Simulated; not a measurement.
How long does CCSD(T) take for C4H10GaN?

C4H10GaN (SMILES CC#[C][GaH-]([CH3])[NH3+]) has 16 atoms, and is taken here as neutral and with spin multiplicity 1. A run at the CCSD(T)/def2-SVP level (152 basis functions) needed 41 s, on 4 threads of an Arm Neoverse V1. Every run below took under a minute.

Neighbour distances include: Ga–N 2.15 Å, Ga–C 1.94 to 1.98 Å, C–C 1.23 to 1.45 Å, Ga–H 1.57 Å. Single points, run with an electronic-structure code. Each run used 4 threads of an Arm Neoverse V1.

Method   Basis                       Energy (hartree)  Correlation energy (hartree)  HOMO–LUMO gap (eV)  Dipole (D)  Wall time  Notes
PBE0     def2-SVPD (218 functions)   −2137.11808       –                             6.29                4.60        6.9 s      also forces
MP2      def2-TZVPP (343 functions)  −2136.18127       −1.12821                      –                   –           9.6 s      14 frozen orbitals
CCSD(T)  def2-SVP (152 functions)    −2135.59667       −1.03086                      –                   –           41 s       14 frozen orbitals

No ratio to PBE0/def2-SVPD is drawn for MP2/def2-TZVPP or CCSD(T)/def2-SVP, since the runs differ in settings.

Another geometry was used too. Neighbour distances include: Ga–N 2.19 Å, Ga–C 1.96 to 2.01 Å, C–C 1.21 to 1.45 Å, Ga–H 1.56 Å. Single point, computed with an electronic-structure code. Settings: def2-SVP (152 functions); no search from other starts. r²SCAN-D4 took 2.1 s on 4 threads of an Arm Neoverse V1. Result: energy −2137.47751 hartree.

The CCSD(T)/def2-SVP run was launched with:
    dft run input.yaml --threads 4 --pin off --max-ram 7830MiB --events-out events.jsonl --progress --plain --runs-dir runs

Times are wall-clock times, each measured once on a shared host, where other jobs can slow it. The times of the program are those of a development build of December 2026. Unless noted, its times include a search for a lower state from other starts. Results belong to these settings; their convergence is not shown here.
